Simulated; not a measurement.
# What r²SCAN and CCSD(T) cost for SnPH5S

SnPH5S (SMILES S[PH2+][SnH2-]) has 8 atoms, and is taken here as neutral and with spin multiplicity 1. A run at the CCSD(T)/def2-TZVP level (154 basis functions) finished in 35 s, on 2 threads of an Arm Neoverse V1. Every run below took under a minute.

Neighbour distances include: Sn–P 2.62 Å, P–S 2.05 Å, Sn–H 1.80 Å, S–H 1.33 Å. Single points, run with an electronic-structure code. Each one ran with 2 threads of an Arm Neoverse V1.
- r²SCAN-D4 (def2-SVP, 87 functions; no search from other starts; core potential): 1.6 s; energy −956.61203 hartree
- HF (STO-3G, 50 functions): 0.38 s; energy −6696.22685 hartree

No cost ratio is given, since the runs differ in settings.

Another geometry was used too. Neighbour distances include: Sn–P 2.69 Å, P–S 2.11 Å, Sn–H 1.79 Å, S–H 1.35 Å. Single point, run with an electronic-structure code. Settings: def2-TZVP (154 functions); core potential. CCSD(T) (14 frozen orbitals) took 35 s on 2 threads of an Arm Neoverse V1. Result: energy −955.25396 hartree, correlation energy −0.72120 hartree.

The CCSD(T)/def2-TZVP run was launched with `dft run input.yaml --threads 2 --pin off --max-ram 4350MiB --events-out events.jsonl --progress --plain --runs-dir runs`.

Times are wall-clock times, each measured once on a shared host, where other jobs can slow it. The program was a development build of December 2026, and later builds may differ in speed. Unless noted, its times include a search for a lower state from other starts. The results hold for the settings shown, and need not be converged.
